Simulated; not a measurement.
# CH7B2NO at 2 levels of theory: results, times and hardware

CH7B2NO (SMILES COBBN) has 12 atoms, and is taken here as neutral and with spin multiplicity 1. A run at the RPA@PBE0/def2-QZVP level (495 basis functions) needed 26 s, on 4 threads of an Arm Neoverse V2.

Neighbour distances include: C–O 1.40 Å, B–O 1.34 Å, B–N 1.39 Å, B–B 1.68 Å. Single points, run with an electronic-structure code.

| Method | Basis | Energy (hartree) | Correlation energy (hartree) | HOMO–LUMO gap (eV) | Dipole (D) | Wall time | Hardware | Notes |
| --- | --- | --- | --- | --- | --- | --- | --- | --- |
| BLYP | def2-QZVPD (549 functions) | −222.07167 | – | 4.70 | 1.56 | 8.4 s | 4 threads, Arm Neoverse V1 | also forces |
| RPA@PBE0 | def2-QZVP (495 functions) | −222.10844 | −1.35350 | – | – | 26 s | 4 threads, Arm Neoverse V2 | 5 frozen orbitals |

No cost ratio is given, since the runs differ in hardware and settings.

The RPA@PBE0/def2-QZVP run was launched with `dft run input.yaml --threads 4 --pin off --max-ram 10800MiB --backend cpu --events-out ev --progress --plain --runs-dir out`.

Times are wall-clock times, each measured once on a shared host, where other jobs can slow it. The program was a development build of December 2026, and later builds may differ in speed. Unless noted, its times include a search for a lower state from other starts. Results belong to these settings; their convergence is not shown here.
